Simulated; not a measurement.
C4H6FN3 at 3 levels of theory: results, times and hardware

C4H6FN3 (SMILES FCCc1ncn[nH]1) has 14 atoms, and is taken here as neutral and with spin multiplicity 1. A run at the CCSD(T)/def2-SVP level (142 basis functions) needed 32 s, on 4 threads of an Arm Neoverse V2.

Neighbour distances include: C–F 1.39 Å, N–N 1.35 Å, C–N 1.32 to 1.36 Å, C–C 1.50 to 1.52 Å. Single points, computed with an electronic-structure code. Each run used 4 threads of an Arm Neoverse V2.

Method   Basis                       Energy (hartree)  Correlation energy (hartree)  Wall time  Notes
MP2      def2-TZVPP (332 functions)  −419.39866        −1.50028                      8.1 s      8 frozen orbitals
CCSD(T)  def2-SVP (142 functions)    −418.70491        −1.29225                      32 s       8 frozen orbitals

No cost ratio is given, since the runs differ in settings.

Another geometry was used too. Neighbour distances include: C–F 1.38 Å, N–N 1.34 Å, C–N 1.31 to 1.35 Å, C–C 1.49 to 1.53 Å. Single point, run with an electronic-structure code. Settings: def2-SVP (142 functions); no search from other starts. r²SCAN-D4 took 2.0 s on 4 threads of an Arm Neoverse V2. Result: energy −419.58920 hartree.

The CCSD(T)/def2-SVP run was launched with:
    dft run input.yaml --threads 4 --pin off --max-ram 7830MiB --events-out events.jsonl --progress --plain --runs-dir runs

Times are wall-clock times, each measured once on a host shared with other jobs, which makes it rough. The times of the program are those of a development build of December 2026. Unless noted, its times include a search for a lower state from other starts. Results belong to these settings; their convergence is not shown here.
